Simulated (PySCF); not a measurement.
# C3H11AsSi: results and run times by method

C3H11AsSi (SMILES CCC[SiH2][AsH2]) has 16 atoms, and is taken here as neutral and with spin multiplicity 1. A TDDFT calculation at the PBE0/def2-SVPD level (210 basis functions) needed 27 s in PySCF, on 1 thread of an Intel Xeon Platinum 8375C (Ice Lake). Every run below took under a minute.

Neighbour distances include: Si–As 2.33 Å, Si–C 1.91 Å, C–C 1.52 Å, As–H 1.50 Å. TDDFT calculation with polarisability, run with PySCF 2.14.0 (with in-house routines). Settings: def2-SVPD (210 functions); density fitting. PBE0 (6 singlets and 2 triplets) took 27 s on 1 thread of an Intel Xeon Platinum 8375C (Ice Lake). Result: lowest singlet excitation 6.31 eV, HOMO–LUMO gap 7.62 eV.

Another geometry was used too. Neighbour distances include: Si–As 2.38 Å, Si–C 1.89 Å, C–C 1.52 to 1.53 Å, As–H 1.52 to 1.53 Å. TDDFT calculation with polarisability, computed with PySCF 2.14.0 (with in-house routines). Settings: def2-SVPD (210 functions); density fitting; continuum solvent, dichloromethane. ωB97X-D (6 singlets) took 40 s on 1 thread of an Arm Neoverse V2. Result: lowest singlet excitation 6.36 eV, HOMO–LUMO gap 10.85 eV.

Times are wall-clock times, each measured once on a shared host, where other jobs can slow it. Results belong to these settings; their convergence is not shown here.
